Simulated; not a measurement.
# C5H5BrClF: results and run times by method

C5H5BrClF (SMILES FC12CCC1C2(Cl)Br) has 13 atoms, and is taken here as neutral and with spin multiplicity 1. A run at the r²SCAN-D4/def2-SVP level (159 basis functions) finished in 3.0 s, on 4 threads of an Arm Neoverse V1. Every run below took under ten seconds.

Neighbour distances include: C–Br 1.93 Å, C–Cl 1.76 Å, C–F 1.35 Å, C–C 1.49 to 1.55 Å. Single points, run with an electronic-structure code. Each one ran with 4 threads of an Arm Neoverse V1.

| Method | Basis | Energy (hartree) | Wall time | Notes |
| --- | --- | --- | --- | --- |
| r²SCAN-D4 | def2-SVP (159 functions) | −3326.80122 | 3.0 s | no search from other starts |
| HF | STO-3G (62 functions) | −3287.16840 | 0.34 s |  |

No cost ratio is given, since the runs differ in settings.

The r²SCAN-D4/def2-SVP run was launched with `dft run input.yaml --threads 4 --pin off --max-ram 7830MiB --events-out events.jsonl --progress --plain --runs-dir runs`.

Times are wall-clock times, each measured once on a shared host, where other jobs can slow it. The program was a development build of December 2026, and later builds may differ in speed. Unless noted, its times include a search for a lower state from other starts. Results belong to these settings; their convergence is not shown here.
